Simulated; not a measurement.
# Timings for Si3NH9: PBE, PBE0 and more

Si3NH9 has 13 atoms, and is taken here as neutral and with spin multiplicity 3, which need not be its ground state. A run at the PBE0-D4/def2-TZVP level (196 basis functions) finished in 4.6 s, on 4 threads of an Arm Neoverse V1. Every run below took under ten seconds.

Neighbour distances: Si–N 1.75 Å, Si–H 1.49 to 1.50 Å. Single points, computed with an electronic-structure code. Settings: def2-TZVP (196 functions); unrestricted; no search from other starts. Hardware for each run: 4 threads of an Arm Neoverse V1.
- PBE-D4 (started from an earlier run): 3.5 s; energy −928.02731 hartree
- r²SCAN-D4 (started from an earlier run): 7.5 s; energy −928.43693 hartree
- PBE0-D4: 4.6 s; energy −928.11119 hartree

No ratio to PBE-D4 is drawn for r²SCAN-D4 or PBE0-D4, because of different settings or a start from an earlier run.

The PBE0-D4 run was launched with `dft run in.yaml --threads 4 --pin off --events-out ev --progress --plain --max-ram 3916MiB`.

Times are wall-clock times, each measured once on a host shared with other jobs, which makes it rough. The times of the program are those of a development build of December 2026. The results hold for the settings shown, and need not be converged.
